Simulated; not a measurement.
SeO2 at 2 levels of theory: results, times and hardware

The system is a crystal of composition SeO2. A relaxation of cell and atoms at the r²SCAN+rVV10 level (3 atoms, 12×12×4 k mesh) needed 37 s, on 2 threads of an AMD EPYC 7R13 (Zen 3). Every run below took under a minute.

Starting cell: 3 atoms, space group P-6m2, edges of 3.008, 3.008 and 6.241 Å, angles of 90°, 90° and 120°, 16.30 Å³ per atom. Relaxation of cell and atoms, run with an electronic-structure code. Further output: fields on a grid. Settings: plane waves to 500 eV with PAW; a 12×12×4 k mesh; no spin polarisation. r²SCAN+rVV10 took 37 s on 2 threads of an AMD EPYC 7R13 (Zen 3). Result: relaxed volume 14.29 Å³/atom, gap 1.31 eV.

Starting cell: 3 atoms, space group P-6m2, edges of 2.100, 2.100 and 11.433 Å, angles of 90°, 90° and 120°, 14.56 Å³ per atom. Relaxation of cell and atoms, run with an electronic-structure code. Settings: plane waves to 420 eV with PAW; a 12×12×2 k mesh; no spin polarisation. PBEsol took 45 s on 2 threads of an AMD EPYC 7R13 (Zen 3). Result: relaxed volume 16.30 Å³/atom, gap 1.38 eV.

The r²SCAN+rVV10 run was launched with:
    dft run input.yaml --threads 2 --pin off --max-ram 18432MiB --backend cpu --events-out ev --progress --plain --runs-dir out

Times are wall-clock times, each measured once on a shared host, where other jobs can slow it. The times of the program are those of a development build of December 2026. Gaps are read on the k mesh, which can miss the band edges. Results belong to these settings; their convergence is not shown here.
